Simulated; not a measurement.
The cost of calculations on InNH5O

InNH5O (SMILES [NH2][InH2-][OH]) has 8 atoms, and is taken here with a charge of −1 and with spin multiplicity 1. A run at the CCSD(T)/def2-SVPD level (115 basis functions) took 17 s, on 2 threads of an Arm Neoverse V1.

Neighbour distances include: In–O 2.13 Å, In–N 2.15 Å, In–H 1.77 to 1.78 Å, O–H 0.96 Å. Single points, run with an electronic-structure code. Settings: core potential. Hardware for each run: 2 threads of an Arm Neoverse V1.

Method   Basis                        Energy (hartree)  Correlation energy (hartree)  HOMO–LUMO gap (eV)  Wall time  Notes
PBE0     def2-TZVPD (178 functions)   −323.07800        –                             5.21                4.5 s      also forces
MP2      def2-TZVPPD (218 functions)  −322.32056        −0.80410                      –                   4.8 s      6 frozen orbitals
CCSD(T)  def2-SVPD (115 functions)    −321.93117        −0.57527                      –                   17 s       6 frozen orbitals

No ratio to PBE0/def2-TZVPD is drawn for MP2/def2-TZVPPD or CCSD(T)/def2-SVPD, since the runs differ in settings.

Another geometry was used too. Neighbour distances include: In–O 2.06 Å, In–N 2.09 Å, In–H 1.72 to 1.73 Å, O–H 0.96 Å. Single point, run with an electronic-structure code. Settings: def2-SVPD (115 functions); no search from other starts; core potential. r²SCAN-D4 took 1.8 s on 2 threads of an Arm Neoverse V1. Result: energy −323.06566 hartree.

The CCSD(T)/def2-SVPD run was launched with:
    dft run input.yaml --threads 2 --pin off --max-ram 4350MiB --events-out events.jsonl --progress --plain --runs-dir runs

Each time is the wall time of a single run on a host shared with other jobs, which makes it rough. The program was a development build of December 2026, and later builds may differ in speed. Unless noted, its times include a search for a lower state from other starts. Results belong to these settings; their convergence is not shown here.
